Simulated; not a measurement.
# What r²SCAN and CCSD(T) cost for C4H10O2Si

C4H10O2Si (SMILES COC(C=O)[SiH2]C) has 17 atoms, and is taken here as neutral and with spin multiplicity 1. A run at the CCSD(T)/def2-SVP level (152 basis functions) took 2.4 min, on 2 threads of an Intel Xeon at 2.5 GHz (Skylake/Cascade Lake). Every run below took under five minutes.

Neighbour distances include: Si–C 1.87 to 1.93 Å, C–O 1.21 to 1.41 Å, C–C 1.51 Å, Si–H 1.49 Å. Single points, computed with an electronic-structure code. Each run used 2 threads of an Intel Xeon at 2.5 GHz (Skylake/Cascade Lake).

| Method | Basis | Energy (hartree) | Correlation energy (hartree) | Wall time | Notes |
| --- | --- | --- | --- | --- | --- |
| MP2 | def2-TZVPP (368 functions) | −597.33252 | −1.26936 | 62 s | 11 frozen orbitals |
| CCSD(T) | def2-SVP (152 functions) | −596.72788 | −1.12449 | 2.4 min | 11 frozen orbitals |

No ratio is drawn from the two times, since the runs differ in settings.

Another geometry was used too. Neighbour distances include: Si–C 1.90 to 1.94 Å, C–O 1.21 to 1.41 Å, C–C 1.47 Å, Si–H 1.46 Å. Single point, run with an electronic-structure code. Settings: def2-SVP (152 functions); no search from other starts. r²SCAN-D4 took 8.7 s on 2 threads of an Intel Xeon at 2.5 GHz (Skylake/Cascade Lake). Result: energy −597.83393 hartree, HOMO–LUMO gap 4.15 eV.

The CCSD(T)/def2-SVP run was launched with `dft run input.yaml --threads 2 --pin off --max-ram 5220MiB --events-out events.jsonl --progress --plain --runs-dir runs`.

Each time is the wall time of a single run on a shared host, where other jobs can slow it. The times of the program are those of a development build of December 2026. Unless noted, its times include a search for a lower state from other starts. The results hold for the settings shown, and need not be converged.
